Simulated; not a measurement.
# The cost of calculations on Sn2O6

Sn2O6 has 8 atoms, and is taken here as neutral and with spin multiplicity 1. A run at the CCSD(T)/def2-SVP level (136 basis functions) finished in 64 s, on 4 threads of an Arm Neoverse V1, building on an earlier run.

Neighbour distances: Sn–O 2.06 to 2.22 Å, O–O 1.40 to 1.55 Å. Single points, computed with an electronic-structure code. Settings: no search from other starts; core potential; started from an earlier run. Each run used 4 threads of an Arm Neoverse V1.
- PBE-D4 (def2-TZVP, 286 functions; also forces): 4.7 s; energy −879.51703 hartree, HOMO–LUMO gap 1.67 eV, dipole 3.96 D
- r²SCAN-D4 (def2-TZVP, 286 functions): 9.0 s; energy −879.88037 hartree, HOMO–LUMO gap 2.10 eV
- LC-ωPBE (def2-TZVP, 286 functions): 6.5 s; energy −879.67137 hartree, HOMO–LUMO gap 8.58 eV
- PBE0-D4 (def2-TZVP, 286 functions): 9.5 s; energy −879.45589 hartree, HOMO–LUMO gap 3.94 eV
- ωB97X-V (def2-TZVP, 286 functions): 17 s; energy −879.71172 hartree, HOMO–LUMO gap 8.16 eV
- CCSD(T) (def2-SVP, 136 functions; 14 frozen orbitals): 64 s; energy −876.55246 hartree, correlation energy −1.38670 hartree

No ratio to PBE-D4/def2-TZVP is drawn for the higher levels, since the runs differ in settings.

The CCSD(T)/def2-SVP run was launched with `dft run in.yaml --threads 4 --pin off --events-out ev --progress --plain --max-ram 8704MiB`.

Each time is the wall time of a single run on a host shared with other jobs, which makes it rough. The program was a development build of December 2026, and later builds may differ in speed. Results belong to these settings; their convergence is not shown here.
